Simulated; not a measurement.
# Zn16Se15S: results and run times by method

The system is a supercell of composition Zn16Se15S with a charge of +1 per cell. A run at the r²SCAN level (32 atoms, 1×1×1 shifted k mesh) took 1.9 min, on 8 threads of an Arm Neoverse N1. Every run below took under five minutes.

Cell: 32 atoms, edges of 9.812 Å, angles of 109.5°, 22.72 Å³ per atom. Single points with forces, computed with an electronic-structure code. Settings: a 1×1×1 shifted k mesh; spin-polarised; total moment held. Hardware for each run: 8 threads of an Arm Neoverse N1.

| Method | Basis | Gap (eV) | Largest force (eV/Å) | Net moment (μB) | Wall time |
| --- | --- | --- | --- | --- | --- |
| LDA | PAW (an earlier set), 420 eV | none | 0.015 | 1.00 | 31 s |
| PBE | PAW (an earlier set), 550 eV | none | 0.005 | 1.00 | 46 s |
| r²SCAN | PAW (an earlier set), 500 eV | none | 0.021 | 1.00 | 1.9 min |

No ratio to PBE is drawn for r²SCAN, since the runs differ in settings.

The r²SCAN run was launched with `dft run input.yaml --threads 8 --pin off --max-ram 19783MiB --backend cpu --events-out ev --progress --plain --runs-dir out`.

Times are wall-clock times, each measured once on a host shared with other jobs, which makes it rough. The program was a development build of December 2026, and later builds may differ in speed. With spin, its times can include a search for a lower state. The 1×1×1 mesh is coarse, and a denser one would cost more. The results hold for the settings shown, and need not be converged.
